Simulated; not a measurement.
# Timings for GaNH3: PBE, CCSDT(Q) and more

GaNH3 has 5 atoms, and is taken here with a charge of +1 and with spin multiplicity 1. A run at the CCSDT(Q)/cc-pVTZ level (115 basis functions) finished in 16 s, on one NVIDIA H100 GPU and 2 threads of an AMD EPYC 7R13 (Zen 3). Every run below took under a minute.

Neighbour distances: Ga–N 1.79 Å, Ga–H 1.56 Å, N–H 1.01 Å. Single points, run with an electronic-structure code.

| Method | Basis | Energy (hartree) | Correlation energy (hartree) | Wall time | Hardware | Notes |
| --- | --- | --- | --- | --- | --- | --- |
| PBE | cc-pVTZ (115 functions) | −1980.66150 | – | 17 s | 1 thread, AMD EPYC 7R13 (Zen 3) | unrestricted |
| r²SCAN | cc-pVTZ (115 functions) | −1980.98601 | – | 40 s | 1 thread, AMD EPYC 7R13 (Zen 3) | unrestricted; also forces |
| HF | cc-pVTZ (115 functions) | −1979.12204 | – | 14 s | 1 thread, AMD EPYC 7R13 (Zen 3) | unrestricted |
| B3LYP | cc-pVTZ (115 functions) | −1981.07619 | – | 15 s | 1 thread, AMD EPYC 7R13 (Zen 3) | unrestricted |
| CAM-B3LYP | cc-pVTZ (115 functions) | −1981.11016 | – | 16 s | 1 thread, AMD EPYC 7R13 (Zen 3) | unrestricted |
| HSE06 | cc-pVDZ (56 functions) | −1980.60909 | – | 8.5 s | 1 thread, Arm Neoverse V1 | unrestricted |
| B2PLYP | cc-pVTZ (115 functions) | −1980.55623 | – | 19 s | 1 thread, AMD EPYC 7R13 (Zen 3) | 15 frozen orbitals; unrestricted |
| MP2 | 6-31G (44 functions) | −1979.02684 | −0.31679 | 4.6 s | 1 thread, Arm Neoverse V1 | no frozen orbitals; unrestricted |
| RPA@PBE | cc-pVTZ (115 functions) | −1979.51649 | −0.47184 | 22 s | 1 thread, AMD EPYC 7R13 (Zen 3) | 15 frozen orbitals; unrestricted |
| CCSD(T) | cc-pVDZ (56 functions) | −1979.27044 | −0.23982 | 41 s | 1 thread, Arm Neoverse V1 | 10 frozen orbitals; unrestricted; no search from other starts; also forces |
| CCSDT(Q) | cc-pVTZ (115 functions) | −1979.36226 | −0.29643 | 16 s | 1 × NVIDIA H100 + 2 threads, AMD EPYC 7R13 (Zen 3) | 15 frozen orbitals |

No ratio to PBE/cc-pVTZ is drawn for the higher levels, because of different hardware or settings or searches for a lower state. ⟨S²⟩ of the unrestricted determinant reaches 1.00, against 0.00 for a pure spin state. The T1 diagnostic reaches 0.097, so coupled cluster is less dependable here than usual.

The CCSDT(Q)/cc-pVTZ run was launched with `dft run in.yaml --threads 2 --pin off --events-out ev --progress --plain --max-ram 24576MiB --backend cuda --devices 0, --max-vram 18GiB`.

Each time is the wall time of a single run on a shared host, where other jobs can slow it. Other jobs may have used the GPU too. The times of the program are those of a development build of December 2026. Unless noted, its times include a search for a lower state from other starts. Results belong to these settings; their convergence is not shown here.
